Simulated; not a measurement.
# The cost of calculations on C14H15IO4S

C14H15IO4S (SMILES COc1ccc([I+]c2ccccc2)cc1.CS(=O)(=O)[O-]) has 35 atoms, and is taken here as neutral and with spin multiplicity 1. A run at the RPA@PBE/def2-SVP level (371 basis functions) took 9.5 s, on one NVIDIA H100 GPU and 2 threads of an AMD EPYC 7R13 (Zen 3), building on an earlier run. Every run below took under a minute.

Neighbour distances include: C–I 2.12 to 2.18 Å, S–O 1.50 to 1.52 Å, C–S 1.81 Å, C–O 1.34 to 1.43 Å. No bond of normal length joins C13H12IO and CH3O3S, which come within 1.96 Å. Single points, computed with an electronic-structure code. Each run used one NVIDIA H100 GPU and 2 threads of an AMD EPYC 7R13 (Zen 3).

| Method | Basis | Energy (hartree) | Correlation energy (hartree) | HOMO–LUMO gap (eV) | Dipole (D) | Wall time | Notes |
| --- | --- | --- | --- | --- | --- | --- | --- |
| PBE-D4 | def2-SVP (371 functions) | −1537.27216 | – | 0.95 | – | 6.5 s | no search from other starts; core potential; started from an earlier run |
| r²SCAN-D4 | def2-TZVP (735 functions) | −1539.20400 | – | 1.68 | 9.13 | 15 s | no search from other starts; density fitting; core potential; started from an earlier run; also forces |
| HF | STO-3G (141 functions) | −8070.98949 | – | 8.55 | – | 8.5 s | no search from other starts |
| PBE0-D4 | def2-SVP (371 functions) | −1537.35370 | – | 3.32 | – | 7.0 s | no search from other starts; core potential; started from an earlier run |
| ωB97M-V | def2-SVPD (554 functions) | −1538.10488 | – | – | 9.66 | 13 s | density fitting; core potential; also forces |
| B2PLYP | def2-TZVP (735 functions) | −1538.56471 | – | – | – | 12 s | 27 frozen orbitals; no search from other starts; density fitting; core potential; started from an earlier run |
| MP2 | def2-SVP (371 functions) | −1534.39765 | −2.87497 | – | – | 7.5 s | 27 frozen orbitals; no search from other starts; core potential; started from an earlier run |
| RPA@PBE | def2-SVP (371 functions) | −1535.76643 | −4.43434 | – | – | 9.5 s | 27 frozen orbitals; no search from other starts; core potential; started from an earlier run |

No ratio to PBE-D4/def2-SVP is drawn for the higher levels, because of different settings or a start from an earlier run.

The RPA@PBE/def2-SVP run was launched with `dft run in.yaml --threads 2 --pin off --events-out ev --progress --plain --max-ram 32768MiB --backend cuda --devices 0, --max-vram 18GiB`.

Each time is the wall time of a single run on a host shared with other jobs, which makes it rough. Other jobs may have used the GPU too. The program was a development build of December 2026, and later builds may differ in speed. Unless noted, its times include a search for a lower state from other starts. The results hold for the settings shown, and need not be converged.
